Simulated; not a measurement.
Timings for CH4AlNO: r²SCANh and B2GP-PLYP

CH4AlNO (SMILES [NH2][AlH][CH]=O) has 8 atoms, and is taken here as neutral and with spin multiplicity 3, which need not be its ground state. A run at the B2GP-PLYP/6-31G* level (68 basis functions) finished in 5.5 s, on 2 threads of an Arm Neoverse V1.

Neighbour distances include: Al–N 1.76 Å, Al–C 2.02 Å, C–O 1.21 Å, Al–H 1.58 Å. Single point, run with an electronic-structure code. Settings: def2-SVPD (119 functions); unrestricted. r²SCANh-D4 took 8.5 s on 2 threads of an Arm Neoverse V1. Result: energy −412.53592 hartree.

Another geometry was used too. Neighbour distances include: Al–N 1.76 Å, Al–C 2.04 Å, C–O 1.25 Å, Al–H 1.63 Å. The geometry need not be a minimum. Single point with forces, computed with an electronic-structure code. Settings: 6-31G* (68 functions); unrestricted; density fitting. B2GP-PLYP (8 frozen orbitals) took 5.5 s on 2 threads of an Arm Neoverse V1. Result: energy −412.43150 hartree.

The B2GP-PLYP/6-31G* run was launched with:
    dft run in.yaml --threads 2 --pin off --events-out ev --progress --plain --max-ram 4352MiB

Times are wall-clock times, each measured once on a shared host, where other jobs can slow it. The times of the program are those of a development build of December 2026. Unless noted, its times include a search for a lower state from other starts. The results hold for the settings shown, and need not be converged.
